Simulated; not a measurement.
# C2H3Cl2N: results and run times by method

C2H3Cl2N (SMILES CN=C(Cl)Cl) has 8 atoms, and is taken here as neutral and with spin multiplicity 1. A run at the CCSD(T)/def2-TZVPP level (219 basis functions) took 3.0 min, on 2 threads of an AMD EPYC 7R43 (Zen 3). Every run below took under five minutes.

Neighbour distances: C–Cl 1.72 to 1.75 Å, C–N 1.24 to 1.43 Å, C–H 1.09 Å. Single points, computed with an electronic-structure code. Each run used 2 threads of an AMD EPYC 7R43 (Zen 3).

| Method | Basis | Energy (hartree) | Correlation energy (hartree) | HOMO–LUMO gap (eV) | Dipole (D) | Wall time | Notes |
| --- | --- | --- | --- | --- | --- | --- | --- |
| LDA | def2-TZVPP (219 functions) | −1049.10250 | – | 4.99 | – | 2.3 s |  |
| revPBE-D4 | def2-TZVPP (219 functions) | −1053.05059 | – | 5.13 | – | 3.3 s |  |
| B97M-V | def2-TZVPP (219 functions) | −1052.98208 | – | 5.90 | – | 13 s |  |
| r²SCAN-D4 | def2-TZVPP (219 functions) | −1053.09431 | – | 5.60 | 1.56 | 7.5 s | also forces |
| HSE06-D4 | def2-TZVPP (219 functions) | −1052.75319 | – | 6.80 | – | 5.5 s |  |
| PBE0-D4 | def2-TZVPP (219 functions) | −1052.77593 | – | 7.59 | – | 5.5 s |  |
| ωB97X-V | def2-TZVPP (219 functions) | −1053.04914 | – | 12.29 | – | 12 s |  |
| B2PLYP | def2-TZVPP (219 functions) | −1052.85605 | – | – | – | 11 s | 13 frozen orbitals |
| MP2 | def2-QZVPP (401 functions) | −1051.99188 | −0.98613 | – | – | 32 s | 13 frozen orbitals |
| RPA@PBE | def2-TZVPP (219 functions) | −1052.37887 | −1.46451 | – | – | 8.0 s | 13 frozen orbitals |
| CCSD(T) | def2-TZVPP (219 functions) | −1051.97263 | −0.99820 | – | – | 3.0 min | 13 frozen orbitals |

On like hardware and at like settings, B2PLYP/def2-TZVPP took about 4.8 times as long as LDA/def2-TZVPP, RPA@PBE/def2-TZVPP about 3.5 times and CCSD(T)/def2-TZVPP about 78 times. No ratio to LDA/def2-TZVPP is drawn for r²SCAN-D4/def2-TZVPP or MP2/def2-QZVPP, since the runs differ in settings.

The CCSD(T)/def2-TZVPP run was launched with `dft run in.yaml --threads 2 --pin off --events-out ev --progress --plain --max-ram 4352MiB`.

Each time is the wall time of a single run on a shared host, where other jobs can slow it. The times of the program are those of a development build of December 2026. Unless noted, its times include a search for a lower state from other starts. The results hold for the settings shown, and need not be converged.
